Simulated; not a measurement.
# The cost of calculations on CH4Si2

CH4Si2 (SMILES C=[Si]=[SiH2]) has 7 atoms, and is taken here as neutral and with spin multiplicity 1. A run at the CCSD(T)/def2-TZVPP level (171 basis functions) finished in 20 s, on 2 threads of an Arm Neoverse V2. Every run below took under a minute.

Neighbour distances: Si–Si 2.21 Å, Si–C 1.70 Å, Si–H 1.49 Å, C–H 1.08 to 1.09 Å. Single points, computed with an electronic-structure code. Settings: def2-TZVPP (171 functions). Hardware for each run: 2 threads of an Arm Neoverse V2.

| Method | Energy (hartree) | Correlation energy (hartree) | HOMO–LUMO gap (eV) | Wall time | Notes |
| --- | --- | --- | --- | --- | --- |
| PBE-D4 | −619.06835 | – | – | 1.6 s |  |
| r²SCAN-D4 | −619.33329 | – | – | 3.3 s |  |
| B3LYP-D4 | −619.46663 | – | – | 2.2 s |  |
| PBE0-D4 | −619.11863 | – | 3.85 | 2.0 s |  |
| ωB97M-V | −619.33791 | – | – | 7.0 s |  |
| CCSD(T) | −618.42659 | −0.46906 | – | 20 s | 11 frozen orbitals |

At the same numerical settings on the same kind of machine, r²SCAN-D4 took about 2.0 times as long as PBE-D4, ωB97M-V about 4.4 times and CCSD(T) about 12 times.

The CCSD(T) run was launched with `dft run in.yaml --threads 2 --pin off --events-out ev --progress --plain --max-ram 4352MiB`.

Times are wall-clock times, each measured once on a host shared with other jobs, which makes it rough. The times of the program are those of a development build of December 2026. Unless noted, its times include a search for a lower state from other starts. The results hold for the settings shown, and need not be converged.
